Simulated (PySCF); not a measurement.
# CH3F3SeSi: results and run times by method

CH3F3SeSi (SMILES FC(F)(F)[SiH2][SeH]) has 9 atoms, and is taken here as neutral and with spin multiplicity 1. An NMR calculation at the B3LYP/pcSseg-2 level (292 basis functions) took 45 s in PySCF, on 1 thread of an Arm Neoverse V1. Every run below took under a minute.

Neighbour distances include: Si–Se 2.27 Å, Si–C 1.94 Å, C–F 1.34 Å, Se–H 1.47 Å. NMR calculations, computed with PySCF 2.14.0 (with in-house routines). Settings: pcSseg-2 (292 functions); density fitting. Hardware for each run: 1 thread of an Arm Neoverse V1.
- LDA: 44 s; mean C shielding 33.3 ppm, mean H shielding 26.92 ppm, HOMO–LUMO gap 4.99 eV
- PBE: 51 s; mean C shielding 36.7 ppm, mean H shielding 27.60 ppm, HOMO–LUMO gap 5.09 eV
- B3LYP: 45 s; mean C shielding 40.1 ppm, mean H shielding 27.93 ppm, HOMO–LUMO gap 6.64 eV
- BHandHLYP: 46 s; mean C shielding 52.5 ppm, mean H shielding 28.01 ppm, HOMO–LUMO gap 8.96 eV
- PBE0: 45 s; mean C shielding 47.0 ppm, mean H shielding 27.69 ppm, HOMO–LUMO gap 7.13 eV

At the same numerical settings on the same kind of machine, PBE0 took about 0.88 times as long as PBE. A ratio under one can come from fewer iterations or a quieter host.

Times are wall-clock times, each measured once on a host shared with other jobs, which makes it rough. Results belong to these settings; their convergence is not shown here.
